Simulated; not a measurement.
The cost of calculations on C5H4F2O2

C5H4F2O2 (SMILES FCC1=COC(F)=CO1) has 13 atoms, and is taken here as neutral and with spin multiplicity 1. A run at the r²SCAN-D4/def2-SVP level (146 basis functions) finished in 1.6 s, on 4 threads of an Arm Neoverse V2. Every run below took under ten seconds.

Neighbour distances: C–F 1.33 to 1.37 Å, C–O 1.37 to 1.39 Å, C–C 1.32 to 1.50 Å, C–H 1.07 to 1.10 Å. Single points, computed with an electronic-structure code. Each one ran with 4 threads of an Arm Neoverse V2.

Method     Basis                     Energy (hartree)  Wall time  Notes
r²SCAN-D4  def2-SVP (146 functions)  −542.30530        1.6 s      no search from other starts
HF         STO-3G (49 functions)     −533.04881        0.18 s

No cost ratio is given, since the runs differ in settings.

The r²SCAN-D4/def2-SVP run was launched with:
    dft run input.yaml --threads 4 --pin off --max-ram 7830MiB --events-out events.jsonl --progress --plain --runs-dir runs

Times are wall-clock times, each measured once on a host shared with other jobs, which makes it rough. The times of the program are those of a development build of December 2026. Unless noted, its times include a search for a lower state from other starts. The results hold for the settings shown, and need not be converged.
